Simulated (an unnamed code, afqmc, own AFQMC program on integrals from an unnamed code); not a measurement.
# GaBPH: results and run times by method

GaBPH has 4 atoms, and is taken here as neutral and with spin multiplicity 1. A run at the CCSDT(Q)/cc-pVDZ level (64 basis functions) finished in 2.6 min in the unnamed code, on 1 thread of an Arm Neoverse V1.

Neighbour distances: Ga–P 2.47 Å, B–P 1.90 Å, P–H 1.43 Å. Single points, computed with the unnamed code. Each run used 1 thread of an Arm Neoverse V1.

| Method | Basis | Energy (hartree) | Correlation energy (hartree) | Wall time | Notes |
| --- | --- | --- | --- | --- | --- |
| PBE | cc-pVDZ (64 functions) | −2291.02377 | – | 7.5 s | unrestricted |
| r²SCAN | cc-pVDZ (64 functions) | −2291.44926 | – | 25 s | unrestricted |
| HF | cc-pVDZ (64 functions) | −2289.12065 | – | 8.0 s | unrestricted |
| B3LYP | cc-pVDZ (64 functions) | −2291.58595 | – | 6.0 s | unrestricted |
| PBE0 | cc-pVDZ (64 functions) | −2291.09171 | – | 8.0 s | unrestricted |
| ωB97M-V | cc-pVDZ (64 functions) | −2291.37952 | – | 17 s | unrestricted |
| B2PLYP | cc-pVDZ (64 functions) | −2290.93217 | – | 15 s | 20 frozen orbitals; unrestricted |
| MP2 | cc-pVDZ (64 functions) | −2289.33430 | −0.21364 | 8.5 s | 20 frozen orbitals; unrestricted |
| RPA@PBE | cc-pVDZ (64 functions) | −2289.51474 | −0.43947 | 11 s | 20 frozen orbitals; unrestricted |
| SC-NEVPT2(8,8) | cc-pVDZ (64 functions) | −2289.34985 | – | 18 s | frozen core |
| CCSD(T) | cc-pVDZ (64 functions) | −2289.39778 | −0.27713 | 32 s | 20 frozen orbitals; unrestricted; also forces |
| CCSDT | 6-31G (53 functions) | −2288.92068 | −0.17312 | 22 s | 20 frozen orbitals; also forces |
| CCSDT(Q) | cc-pVDZ (64 functions) | −2289.40076 | −0.28011 | 2.6 min | 20 frozen orbitals; unrestricted |

No ratio to PBE/cc-pVDZ is drawn for the higher levels, because of different settings or searches for a lower state. ⟨S²⟩ of the unrestricted determinant reaches 0.41, against 0.00 for a pure spin state. CCSDT(Q)/cc-pVDZ lies 2.98 millihartree below CCSD(T)/cc-pVDZ. The T1 diagnostic reaches 0.090, so coupled cluster is less dependable here than usual.

The geometry is the same as above. Single point, run with afqmc (an in-house AFQMC program). Settings: cc-pVDZ (64 functions); unrestricted; 12 correlated electrons; integrals made beforehand. AFQMC/HF (phaseless, with the HF trial state; statistical error 1.96 millihartree) result: energy −2289.40898 hartree.

The CCSDT(Q)/cc-pVDZ run was launched with `dft run in.yaml --threads 1 --pin off --events-out ev --progress --plain --max-ram 2393MiB`.

Times are wall-clock times, each measured once on a host shared with other jobs, which makes it rough. The times of the unnamed code are those of a development build of December 2026. Unless noted, its times include a search for a lower state from other starts. The results hold for the settings shown, and need not be converged.
